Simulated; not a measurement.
# Tl3InO3: results and run times by method

The system is a crystal of composition Tl3InO3. A relaxation of cell and atoms at the r²SCAN+rVV10 level (7 atoms, 4×4×4 k mesh) needed 20 s, on 4 threads of an Arm Neoverse V1. Every run below took under a minute.

Starting cell: 7 atoms, space group Pm-3m, edges of 5.281 Å, angles of 90°, 21.04 Å³ per atom. Relaxation of cell and atoms, computed with an electronic-structure code. Settings: plane waves to 500 eV with PAW; a 4×4×4 k mesh; no spin polarisation. r²SCAN+rVV10 took 20 s on 4 threads of an Arm Neoverse V1. Result: relaxed volume 20.71 Å³/atom, no gap.

Starting cell: 7 atoms, space group Pm-3m, edges of 5.247 Å, angles of 90°, 20.64 Å³ per atom. Relaxation of cell and atoms, run with an electronic-structure code. Settings: plane waves to 420 eV with PAW; a 4×4×4 k mesh; no spin polarisation. PBEsol took 5.0 s on 4 threads of an Arm Neoverse V1. Result: relaxed volume 21.04 Å³/atom, no gap.

The r²SCAN+rVV10 run was launched with `dft run input.yaml --threads 4 --pin off --max-ram 4608MiB --backend cpu --events-out ev --progress --plain --runs-dir out`.

Each time is the wall time of a single run on a shared host, where other jobs can slow it. The times of the program are those of a development build of December 2026. The results hold for the settings shown, and need not be converged.
